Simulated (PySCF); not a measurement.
# SmH3O3: results and run times by method

SmH3O3 has 7 atoms, and is taken here as neutral and with spin multiplicity 1. A run at the B3LYP level (90 basis functions) finished in 4.1 s in PySCF, on 2 threads of an Arm Neoverse V1, building on an earlier run.

Neighbour distances: Sm–O 2.10 Å, O–H 0.96 Å. Single points with forces, computed with PySCF 2.14.0. Settings: Sm lcecp-1-SVP with ECP51, O def2-SVP, H def2-SVP (90 functions); density fitting; 5 f electrons in the core, outside the multiplicity; started from an earlier run.
- BLYP: 15 s on 2 threads of an Intel Xeon at 2.5 GHz (Skylake/Cascade Lake); energy −262.13339 hartree, HOMO–LUMO gap 3.75 eV, dipole 0.49 D
- M06-L: 17 s on 2 threads of an Intel Xeon at 2.5 GHz (Skylake/Cascade Lake); energy −262.16793 hartree, HOMO–LUMO gap 5.24 eV, dipole 0.57 D
- HF: 2.1 s on 2 threads of an Arm Neoverse V1; energy −260.60985 hartree, HOMO–LUMO gap 12.56 eV, dipole 0.68 D
- B3LYP: 4.1 s on 2 threads of an Arm Neoverse V1; energy −262.21194 hartree, HOMO–LUMO gap 5.64 eV, dipole 0.54 D
- CAM-B3LYP: 14 s on 2 threads of an Intel Xeon at 2.5 GHz (Skylake/Cascade Lake); energy −262.09123 hartree, HOMO–LUMO gap 8.39 eV, dipole 0.55 D
- ωB97X: 15 s on 2 threads of an Intel Xeon at 2.5 GHz (Skylake/Cascade Lake); energy −262.14328 hartree, HOMO–LUMO gap 10.51 eV, dipole 0.58 D

No ratio to BLYP is drawn for the higher levels, because of different hardware or a start from an earlier run.

The B3LYP run was launched with `OMP_NUM_THREADS=2 python run.py`.

Times are wall-clock times, each measured once on a shared host, where other jobs can slow it. The results hold for the settings shown, and need not be converged.
